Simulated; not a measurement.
# Timings for C2H5F2NSi: MP2 and CCSD(T)

C2H5F2NSi (SMILES C=C[Si](N)(F)F) has 11 atoms, and is taken here as neutral and with spin multiplicity 3, which need not be its ground state. A run at the CCSD(T)/def2-SVP level (113 basis functions) took 67 s, on 2 threads of an AMD EPYC 7R43 (Zen 3). Every run below took under five minutes.

Neighbour distances include: Si–F 1.62 to 1.63 Å, Si–N 1.70 Å, Si–C 1.84 Å, C–C 1.45 Å. Single points, computed with an electronic-structure code. Settings: unrestricted. Hardware for each run: 2 threads of an AMD EPYC 7R43 (Zen 3).
- MP2 (def2-TZVPP, 267 functions; 10 frozen orbitals): 11 s; energy −622.27550 hartree, correlation energy −1.10384 hartree
- CCSD(T) (def2-SVP, 113 functions; 10 frozen orbitals): 67 s; energy −621.56335 hartree, correlation energy −0.91879 hartree

No ratio is drawn from the two times, since the runs differ in settings.

The CCSD(T)/def2-SVP run was launched with `dft run input.yaml --threads 2 --pin off --max-ram 4350MiB --events-out events.jsonl --progress --plain --runs-dir runs`.

Times are wall-clock times, each measured once on a shared host, where other jobs can slow it. The program was a development build of December 2026, and later builds may differ in speed. Unless noted, its times include a search for a lower state from other starts. The results hold for the settings shown, and need not be converged.
